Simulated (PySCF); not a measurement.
# How long does PBE0 take for C5H15N2?

C5H15N2 (SMILES CN(C)CCC[NH3+]) has 22 atoms, and is taken here with a charge of +1 and with spin multiplicity 1. An NMR calculation at the PBE0/pcSseg-1 level (194 basis functions) took 25 s in PySCF, on 1 thread of an Arm Neoverse V1. Every run below took under a minute.

Neighbour distances: C–N 1.45 to 1.50 Å, C–C 1.51 to 1.53 Å, N–H 1.03 Å, C–H 1.10 to 1.11 Å. NMR calculation, run with PySCF 2.14.0 (with in-house routines). Settings: pcSseg-1 (194 functions); density fitting. PBE0 took 25 s on 1 thread of an Arm Neoverse V1. Result: mean C shielding 141.3 ppm, mean H shielding 28.39 ppm, HOMO–LUMO gap 4.98 eV.

The geometry is the same as above. Single point, computed with PySCF 2.14.0 (with in-house routines). Settings: def2-TZVP (307 functions); density fitting; continuum solvent, N,N-dimethylformamide. ωB97X-D3(BJ) took 29 s on 1 thread of an Arm Neoverse V1. Result: energy −309.19556 hartree, HOMO–LUMO gap 11.17 eV.

Each time is the wall time of a single run on a host shared with other jobs, which makes it rough. The results hold for the settings shown, and need not be converged.
